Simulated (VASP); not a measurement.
# Cu2Ga4 at 2 levels of theory: results, times and hardware

The system is a slab of composition Cu2Ga4. A run at the r²SCAN+U level (6 atoms, 6×6×1 shifted k mesh) finished in 11 min in VASP, with 4 MPI ranks on an Intel Xeon Platinum 8488C (Sapphire Rapids).

Cell: 6 atoms, edges of 2.804, 2.804 and 25.996 Å, angles of 90°. Single point with forces and stress, run with VASP 6.6.1. Settings: plane waves to 520 eV with PAW (Cu, Ga_d); a 10×10×1 k mesh; no spin polarisation. PBEsol took 3.7 min with 1 MPI rank on an Intel Xeon Platinum 8559C (Emerald Rapids). Result: no gap, largest force 0.588 eV/Å.

The forces show that the atoms are well away from equilibrium.

Another structure of this composition: 6 atoms, edges of 2.801, 2.910 and 27.116 Å, angles of 90°, 90° and 95.4°. Single point with forces, stress and populations, run with VASP 6.6.1. Settings: plane waves to 580 eV with PAW (Cu, Ga_d); a 6×6×1 shifted k mesh; spin-polarised. r²SCAN+U (U = 3.15 eV on Cu) took 11 min with 4 MPI ranks on an Intel Xeon Platinum 8488C (Sapphire Rapids). Result: no gap, largest force 0.983 eV/Å.

The forces show that the atoms are well away from equilibrium. The time of r²SCAN+U includes a first step with PBE, which took 4.3 min.

Each step of the r²SCAN+U run was launched with `mpirun -np 4 vasp_std > vasp.out`.

Times are wall-clock times, each measured once on a host shared with other jobs, which makes it rough. The results hold for the settings shown, and need not be converged.
